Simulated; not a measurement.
# The cost of calculations on C5H6O2S2

C5H6O2S2 (SMILES CSC(=C=S)CC(=O)O) has 15 atoms, and is taken here as neutral and with spin multiplicity 1. A run at the CCSD(T)/def2-SVP level (164 basis functions) needed 85 s, on 4 threads of an Arm Neoverse V1. Every run below took under five minutes.

Neighbour distances include: C–S 1.57 to 1.83 Å, C–O 1.22 to 1.36 Å, C–C 1.33 to 1.52 Å, O–H 0.98 Å. Single points, computed with an electronic-structure code. Each run used 4 threads of an Arm Neoverse V1.

| Method | Basis | Energy (hartree) | Correlation energy (hartree) | Wall time | Notes |
| --- | --- | --- | --- | --- | --- |
| MP2 | def2-TZVPP (385 functions) | −1139.35818 | −1.61757 | 21 s | 17 frozen orbitals |
| CCSD(T) | def2-SVP (164 functions) | −1138.46708 | −1.40238 | 85 s | 17 frozen orbitals |

No cost ratio is given, since the runs differ in settings.

Another geometry was used too. Neighbour distances include: C–S 1.56 to 1.82 Å, C–O 1.20 to 1.33 Å, C–C 1.30 to 1.52 Å, O–H 0.97 Å. Single point, run with an electronic-structure code. Settings: def2-SVP (164 functions); no search from other starts. r²SCAN-D4 took 3.3 s on 4 threads of an Arm Neoverse V1. Result: energy −1140.20620 hartree.

The CCSD(T)/def2-SVP run was launched with `dft run input.yaml --threads 4 --pin off --max-ram 7830MiB --events-out events.jsonl --progress --plain --runs-dir runs`.

Each time is the wall time of a single run on a host shared with other jobs, which makes it rough. The program was a development build of December 2026, and later builds may differ in speed. Unless noted, its times include a search for a lower state from other starts. The results hold for the settings shown, and need not be converged.
